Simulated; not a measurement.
# CHGeN at 13 levels of theory: results, times and hardware

CHGeN has 4 atoms, and is taken here as neutral and with spin multiplicity 3, which need not be its ground state. A run at the CCSDT(Q)/cc-pVDZ level (60 basis functions) finished in 68 s, on 1 thread of an Arm Neoverse V2. Every run below took under five minutes.

Neighbour distances: Ge–N 2.23 Å, Ge–C 2.12 Å, C–N 1.23 Å, N–H 1.01 Å. Single points, computed with an electronic-structure code. Settings: cc-pVDZ (60 functions). Each one ran with 1 thread of an Arm Neoverse V2.

| Method | Energy (hartree) | Correlation energy (hartree) | Wall time | Notes |
| --- | --- | --- | --- | --- |
| LDA | −2166.34329 | – | 1.5 s | unrestricted |
| PBE | −2169.88768 | – | 3.3 s | unrestricted |
| r²SCAN | −2170.24647 | – | 4.7 s | unrestricted |
| HF | −2168.13499 | – | 1.8 s | unrestricted |
| B3LYP | −2170.35586 | – | 2.6 s | unrestricted |
| PBE0 | −2169.93751 | – | 2.6 s | unrestricted |
| ωB97M-V | −2170.16711 | – | 12 s | unrestricted |
| B2PLYP | −2169.80007 | – | 4.4 s | 16 frozen orbitals; unrestricted |
| MP2 | −2168.46619 | −0.34085 | 8.0 s | 16 frozen orbitals; restricted open-shell; also forces |
| RPA@PBE | −2168.64775 | −0.55113 | 6.5 s | 16 frozen orbitals; unrestricted |
| SC-NEVPT2(10,10) | −2168.45416 | – | 13 s | frozen core; restricted open-shell |
| CCSD(T) | −2168.50680 | −0.37181 | 8.5 s | 16 frozen orbitals; unrestricted |
| CCSDT(Q) | −2168.50950 | −0.37450 | 68 s | 16 frozen orbitals; unrestricted |

No ratio to PBE is drawn for the higher levels, because of different settings or searches for a lower state. CCSDT(Q) lies 2.70 millihartree below CCSD(T).

The CCSDT(Q) run was launched with `dft run in.yaml --threads 1 --pin off --events-out ev --progress --plain --max-ram 2393MiB`.

Times are wall-clock times, each measured once on a host shared with other jobs, which makes it rough. The times of the program are those of a development build of December 2026. Unless noted, its times include a search for a lower state from other starts. Results belong to these settings; their convergence is not shown here.
